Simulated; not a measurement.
# How long does r²SCAN take for Hf4H3?

The system is a crystal of composition Hf4H3. A run at the r²SCAN level (7 atoms, 12×12×12 k mesh) finished in 2.4 min, on 1 thread of an AMD EPYC 7R43 (Zen 3). Every run below took under five minutes.

Starting cell: 7 atoms, space group R-3m, edges of 11.005 Å, angles of 16.8°, 13.85 Å³ per atom. Relaxation of cell and atoms, run with an electronic-structure code. Settings: plane waves to 420 eV with PAW; a 12×12×12 k mesh; no spin polarisation. PBE took 2.3 min on 1 thread of an AMD EPYC 9R45 (Zen 5). Result: relaxed volume 13.84 Å³/atom, no gap.

Another cell: 7 atoms, space group R-3m, edges of 10.981 Å, angles of 16.8°, 13.84 Å³ per atom. Single point with forces and stress, computed with an electronic-structure code. Settings: plane waves to 500 eV with PAW; a 12×12×12 k mesh; no spin polarisation. r²SCAN took 2.4 min on 1 thread of an AMD EPYC 7R43 (Zen 3). Result: no gap, pressure −1.5 GPa, largest force 0.074 eV/Å.

The r²SCAN run was launched with `dft run input.yaml --threads 1 --pin off --max-ram 2560MiB --backend cpu --events-out ev --progress --plain --runs-dir out`.

Each time is the wall time of a single run on a host shared with other jobs, which makes it rough. The times of the program are those of a development build of December 2026. Results belong to these settings; their convergence is not shown here.
